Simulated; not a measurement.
Timings for SrHf2O5: PBE and r²SCAN

The system is a crystal of composition SrHf2O5. A run at the r²SCAN level (16 atoms, 6×6×2 k mesh) finished in 36 s, on 1 thread of an AMD EPYC 9R45 (Zen 5). Every run below took under a minute.

Cell: 16 atoms, space group Cmcm, edges of 5.884, 5.884 and 11.361 Å, angles of 90°, 90° and 140.6°, 15.61 Å³ per atom. Single points, computed with an electronic-structure code. Settings: a 6×6×2 k mesh; no spin polarisation. Each run used 1 thread of an AMD EPYC 9R45 (Zen 5).

Method  Basis        Gap (eV)  Pressure (GPa)  Largest force (eV/Å)  Wall time  Notes
PBE     PAW, 420 eV  4.52      –               –                     24 s       started from an earlier run; also analysis of states
r²SCAN  PAW, 500 eV  4.97      −3.4            0.274                 36 s       also forces and stress

No cost ratio is given, since the runs differ in settings.

The r²SCAN run was launched with:
    dft run input.yaml --threads 1 --pin off --max-ram 2560MiB --backend cpu --events-out ev --progress --plain --runs-dir out

Each time is the wall time of a single run on a host shared with other jobs, which makes it rough. The times of the program are those of a development build of December 2026. Gaps are read on the k mesh, which can miss the band edges. The results hold for the settings shown, and need not be converged.
